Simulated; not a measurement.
# The cost of calculations on SrHO

SrHO (SMILES [OH][Sr]) has 3 atoms, and is taken here as neutral and with spin multiplicity 2. A geometry optimisation at the B2PLYP/def2-TZVPP level (85 basis functions) finished in 55 s, on 2 threads of an Intel Xeon at 2.5 GHz (Skylake/Cascade Lake). Every run below took under a minute.

Neighbour distances at the start: Sr–O 2.09 Å, O–H 0.95 Å. Geometry optimisations, computed with an electronic-structure code. Settings: def2-TZVPP (85 functions); unrestricted; core potential. Each run used 2 threads of an Intel Xeon at 2.5 GHz (Skylake/Cascade Lake).

| Method | Energy (hartree) | Dipole (D) | Wall time | Notes |
| --- | --- | --- | --- | --- |
| PBE-D4 | −106.52701 | 1.25 | 17 s |  |
| r²SCAN-D4 | −106.57981 | 1.28 | 24 s |  |
| B3LYP-D4 | −106.62347 | 1.60 | 19 s |  |
| B2PLYP | −106.49337 | – | 55 s | 1 frozen orbital |

No ratio to PBE-D4 is drawn for r²SCAN-D4, B3LYP-D4 or B2PLYP, because of possibly different numbers of steps.

The B2PLYP run was launched with `dft run input.yaml --threads 2 --pin off --max-ram 5120MiB --backend cpu --events-out ev --progress --plain --runs-dir out`.

Each time is the wall time of a single run on a shared host, where other jobs can slow it. The times of the program are those of a development build of December 2026. Unless noted, its times include a search for a lower state from other starts. Results belong to these settings; their convergence is not shown here.
